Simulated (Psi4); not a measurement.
# Timings for C2H3B: CAM-B3LYP, BHLYP and more

C2H3B (SMILES [BH2-]C#C) has 6 atoms, and is taken here with a charge of −1 and with spin multiplicity 4, which need not be its ground state. A run at the BHLYP/def2-TZVP level (111 basis functions) needed 33 s in Psi4, on 1 thread of an Intel Xeon 6975P-C (Granite Rapids). Every run below took under five minutes.

Neighbour distances: C–C 1.25 Å, B–C 1.46 Å, C–H 1.08 Å, B–H 1.22 Å. Single points with forces, run with Psi4 1.11. Settings: def2-TZVP (111 functions); unrestricted. Each one ran with 1 thread of an Intel Xeon 6975P-C (Granite Rapids).

| Method | Energy (hartree) | Wall time |
| --- | --- | --- |
| BHLYP | −102.58103 | 33 s |
| CAM-B3LYP | −102.57800 | 48 s |
| M06-2X | −102.58786 | 68 s |

The highest filled level lies above zero in at least one run, where the extra charge is then held only by the finite basis.

The BHLYP run was launched with `psi4 -i input.inp -o input.out -n 1`.

Times are wall-clock times, each measured once on a shared host, where other jobs can slow it. The results hold for the settings shown, and need not be converged.
